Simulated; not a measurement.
# AlBH4O at 6 levels of theory: results, times and hardware

AlBH4O has 7 atoms, and is taken here as neutral and with spin multiplicity 1. A run at the CCSD(T)/def2-TZVPP level (160 basis functions) took 28 s, on 2 threads of an Intel Xeon Platinum 8259CL (Cascade Lake). Every run below took under a minute.

Neighbour distances: Al–B 2.03 Å, B–O 1.48 Å, Al–H 1.60 Å, O–H 0.96 to 0.97 Å. Single points, computed with an electronic-structure code. Settings: def2-TZVPP (160 functions). Hardware for each run: 2 threads of an Intel Xeon Platinum 8259CL (Cascade Lake).
- PBE-D4: 3.4 s; energy −344.52974 hartree
- r²SCAN-D4: 4.6 s; energy −344.70384 hartree
- B3LYP-D4: 4.0 s; energy −344.82969 hartree
- PBE0-D4: 3.8 s; energy −344.55672 hartree, HOMO–LUMO gap 2.67 eV
- ωB97M-V: 11 s; energy −344.72617 hartree
- CCSD(T) (7 frozen orbitals): 28 s; energy −344.15319 hartree, correlation energy −0.47850 hartree

On like hardware and at like settings, r²SCAN-D4 took about 1.4 times as long as PBE-D4, ωB97M-V about 3.2 times and CCSD(T) about 8.3 times.

The CCSD(T) run was launched with `dft run in.yaml --threads 2 --pin off --events-out ev --progress --plain --max-ram 4352MiB`.

Each time is the wall time of a single run on a host shared with other jobs, which makes it rough. The program was a development build of December 2026, and later builds may differ in speed. Unless noted, its times include a search for a lower state from other starts. Results belong to these settings; their convergence is not shown here.
